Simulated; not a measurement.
# The cost of calculations on Nb2S

Nb2S has 3 atoms, and is taken here as neutral and with spin multiplicity 3, which need not be its ground state. A run at the PBE0-D4/def2-TZVP level (117 basis functions) took 7.5 s, on 4 threads of an Arm Neoverse V2. Every run below took under a minute.

Neighbour distances: Nb–Nb 2.19 Å, Nb–S 2.31 Å. Single points, computed with an electronic-structure code. Settings: def2-TZVP (117 functions); unrestricted; no search from other starts; core potential. Hardware for each run: 4 threads of an Arm Neoverse V2.

| Method | Energy (hartree) | Wall time | Notes |
| --- | --- | --- | --- |
| PBE-D4 | −512.00233 | 4.7 s | started from an earlier run |
| r²SCAN-D4 | −512.13529 | 21 s | started from an earlier run |
| PBE0-D4 | −511.93646 | 7.5 s |  |

No ratio to PBE-D4 is drawn for r²SCAN-D4 or PBE0-D4, because of different settings or a start from an earlier run.

The PBE0-D4 run was launched with `dft run in.yaml --threads 4 --pin off --events-out ev --progress --plain --max-ram 3916MiB`.

Each time is the wall time of a single run on a host shared with other jobs, which makes it rough. The times of the program are those of a development build of December 2026. The results hold for the settings shown, and need not be converged.
